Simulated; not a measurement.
W18HSe36 at 3 levels of theory: results, times and hardware

The system is a supercell of composition W18HSe36 with a charge of −1 per cell. A run at the HSE06 level (55 atoms, 1×1×1 shifted k mesh) finished in 35 s, on one NVIDIA H100 GPU and 2 threads of an AMD EPYC 7R13 (Zen 3), building on an earlier run. Every run below took under a minute.

Cell: 55 atoms, edges of 9.750, 9.750 and 12.826 Å, angles of 90°, 90° and 120°, 19.20 Å³ per atom. Single points with forces, computed with an electronic-structure code. Settings: a 1×1×1 shifted k mesh; no spin polarisation. Each run used one NVIDIA H100 GPU and 2 threads of an AMD EPYC 7R13 (Zen 3).

Method  Basis                         Gap (eV)  Largest force (eV/Å)  Wall time  Notes
PBE     PAW (an earlier set), 550 eV  0.80      0.016                 4.0 s
r²SCAN  PAW (an earlier set), 500 eV  0.89      0.386                 5.7 s
HSE06   PAW (an earlier set), 420 eV  –         0.570                 35 s       started from an earlier run; also populations and analysis of states

No ratio to PBE is drawn for r²SCAN or HSE06, since the runs differ in settings. At one k point in this cell, the results of HSE06 may be off.

Times are wall-clock times, each measured once on a shared host, where other jobs can slow it. Other jobs may have used the GPU too. The times of the program are those of a development build of December 2026. Gaps lie between the cell's highest filled and lowest empty level on the k mesh. The 1×1×1 mesh is coarse, and a denser one would cost more. The results hold for the settings shown, and need not be converged.
